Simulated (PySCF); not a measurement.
# C4H9NSi2: results and run times by method

C4H9NSi2 (SMILES N#CC1C[SiH]1C[SiH3]) has 16 atoms, and is taken here as neutral and with spin multiplicity 1. An NMR calculation at the PBE0/pcSseg-1 level (178 basis functions) needed 31 s in PySCF, on 1 thread of an Arm Neoverse V1.

Neighbour distances include: Si–C 1.88 to 1.92 Å, C–N 1.15 Å, C–C 1.40 to 1.55 Å, Si–H 1.45 to 1.47 Å. NMR calculations, run with PySCF 2.14.0 (with in-house routines). Settings: density fitting. Hardware for each run: 1 thread of an Arm Neoverse V1.

| Method | Basis | Mean C shielding (ppm) | Mean H shielding (ppm) | HOMO–LUMO gap (eV) | Wall time | Notes |
| --- | --- | --- | --- | --- | --- | --- |
| OPBE | 6-311+G(2d,p) (259 functions) | 162.0 | 29.52 | 4.93 | 59 s |  |
| PBE0 | pcSseg-1 (178 functions) | 158.9 | 29.60 | 6.99 | 31 s | also field gradients and fields on a grid |

No ratio is drawn from the two times, since the runs differ in settings.

Times are wall-clock times, each measured once on a host shared with other jobs, which makes it rough. The results hold for the settings shown, and need not be converged.
